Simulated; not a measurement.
In5As4: results and run times by method

In5As4 has 9 atoms, and is taken here with a charge of −1 and with spin multiplicity 3, which need not be its ground state. A run at the PBE0-D4/def2-SVP level (258 basis functions) needed 65 s, on 4 threads of an Arm Neoverse V1.

Neighbour distances: In–In 3.28 to 3.48 Å, In–As 2.71 to 3.24 Å, As–As 2.43 to 2.61 Å. Single points, run with an electronic-structure code. Settings: def2-SVP (258 functions); unrestricted; no search from other starts; core potential. Each one ran with 4 threads of an Arm Neoverse V1.

Method   Energy (hartree)  Wall time  Notes
PBE-D4   −9892.18881       24 s       started from an earlier run
PBE0-D4  −9892.40455       65 s

No cost ratio is given, since the runs differ in settings. The highest filled level lies above zero in at least one run, where the extra charge is then held only by the finite basis.

The PBE0-D4 run was launched with:
    dft run in.yaml --threads 4 --pin off --events-out ev --progress --plain --max-ram 6963MiB

Each time is the wall time of a single run on a shared host, where other jobs can slow it. The times of the program are those of a development build of December 2026. Results belong to these settings; their convergence is not shown here.
